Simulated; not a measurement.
# C4HF at 3 levels of theory: results, times and hardware

C4HF (SMILES C#CC#CF) has 6 atoms, and is taken here as neutral and with spin multiplicity 1. A run at the CCSD(T)/def2-TZVP level (161 basis functions) needed 11 s, on 2 threads of an Intel Xeon at 2.7 GHz.

Neighbour distances: C–F 1.27 Å, C–C 1.21 to 1.37 Å, C–H 1.07 Å. Single points, run with an electronic-structure code. Each run used 2 threads of an Intel Xeon at 2.7 GHz.

| Method | Basis | Energy (hartree) | Correlation energy (hartree) | HOMO–LUMO gap (eV) | Dipole (D) | Wall time | Notes |
| --- | --- | --- | --- | --- | --- | --- | --- |
| PBE0 | def2-TZVPD (196 functions) | −252.51253 | – | 6.95 | 0.26 | 4.2 s | also forces |
| CCSD(T) | def2-TZVP (161 functions) | −252.30537 | −0.88467 | – | – | 11 s | 5 frozen orbitals |

No ratio is drawn from the two times, since the runs differ in settings.

Another geometry was used too. Neighbour distances: C–F 1.28 Å, C–C 1.20 to 1.36 Å, C–H 1.05 Å. Single point, computed with an electronic-structure code. Settings: def2-SVP (75 functions); no search from other starts. r²SCAN-D4 took 0.71 s on 2 threads of an Intel Xeon at 2.7 GHz. Result: energy −252.36742 hartree.

The CCSD(T)/def2-TZVP run was launched with `dft run input.yaml --threads 2 --pin off --max-ram 4350MiB --events-out events.jsonl --progress --plain --runs-dir runs`.

Times are wall-clock times, each measured once on a host shared with other jobs, which makes it rough. The times of the program are those of a development build of December 2026. Unless noted, its times include a search for a lower state from other starts. Results belong to these settings; their convergence is not shown here.
